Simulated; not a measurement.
# Timings for C2H2B: PBE, CCSD(T) and more

C2H2B has 5 atoms, and is taken here with a charge of +1 and with spin multiplicity 1. A run at the CCSD(T)/def2-TZVPP level (121 basis functions) needed 4.5 s, on 2 threads of an Arm Neoverse V2.

Neighbour distances: C–C 1.29 Å, B–C 1.53 Å, C–H 1.10 Å. Single points, run with an electronic-structure code. Settings: def2-TZVPP (121 functions). Each one ran with 2 threads of an Arm Neoverse V2.
- PBE-D4: 0.70 s; energy −101.60697 hartree
- r²SCAN-D4: 1.6 s; energy −101.67798 hartree
- B3LYP-D4: 0.85 s; energy −101.75721 hartree
- PBE0-D4: 0.80 s; energy −101.60619 hartree, HOMO–LUMO gap 2.62 eV
- ωB97M-V: 2.6 s; energy −101.70097 hartree
- CCSD(T) (3 frozen orbitals): 4.5 s; energy −101.51531 hartree, correlation energy −0.41790 hartree

At the same numerical settings on the same kind of machine, ωB97M-V took about 1.6 times as long as r²SCAN-D4, and CCSD(T) about 2.8 times. No ratio to r²SCAN-D4 is drawn for B3LYP-D4 or PBE0-D4, because of a very short run. The T1 diagnostic reaches 0.068, so coupled cluster is less dependable here than usual.

The CCSD(T) run was launched with `dft run in.yaml --threads 2 --pin off --events-out ev --progress --plain --max-ram 4352MiB`.

Times are wall-clock times, each measured once on a shared host, where other jobs can slow it. The times of the program are those of a development build of December 2026. Unless noted, its times include a search for a lower state from other starts. Results belong to these settings; their convergence is not shown here.
